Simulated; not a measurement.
# GaSiNH8O3 at 4 levels of theory: results, times and hardware

GaSiNH8O3 (SMILES [NH3+][GaH2-][O][SiH](O)O) has 14 atoms, and is taken here as neutral and with spin multiplicity 1. A run at the CCSD(T)/def2-SVP level (146 basis functions) finished in 75 s, on 2 threads of an Intel Xeon Platinum 8259CL (Cascade Lake).

Neighbour distances include: Ga–O 1.86 Å, Ga–N 2.11 Å, Si–O 1.61 to 1.69 Å, Ga–H 1.57 to 1.58 Å. Single points, computed with an electronic-structure code. Each one ran with 2 threads of an Intel Xeon Platinum 8259CL (Cascade Lake).
- PBE0 (def2-SVPD, 215 functions; also forces): 20 s; energy −2498.57702 hartree, HOMO–LUMO gap 7.33 eV, dipole 3.64 D
- MP2 (def2-TZVPP, 326 functions; 18 frozen orbitals): 29 s; energy −2497.55837 hartree, correlation energy −1.31244 hartree
- CCSD(T) (def2-SVP, 146 functions; 18 frozen orbitals): 75 s; energy −2496.64765 hartree, correlation energy −1.12233 hartree

No ratio to PBE0/def2-SVPD is drawn for MP2/def2-TZVPP or CCSD(T)/def2-SVP, since the runs differ in settings.

Another geometry was used too. Neighbour distances include: Ga–O 1.78 Å, Ga–N 2.16 Å, Si–O 1.60 to 1.65 Å, Ga–H 1.54 to 1.55 Å. Single point, run with an electronic-structure code. Settings: def2-SVP (146 functions); no search from other starts. r²SCAN-D4 took 3.6 s on 2 threads of an Intel Xeon Platinum 8259CL (Cascade Lake). Result: energy −2499.04765 hartree, HOMO–LUMO gap 6.60 eV.

The CCSD(T)/def2-SVP run was launched with `dft run input.yaml --threads 2 --pin off --max-ram 6090MiB --events-out events.jsonl --progress --plain --runs-dir runs`.

Each time is the wall time of a single run on a shared host, where other jobs can slow it. The times of the program are those of a development build of December 2026. Unless noted, its times include a search for a lower state from other starts. The results hold for the settings shown, and need not be converged.
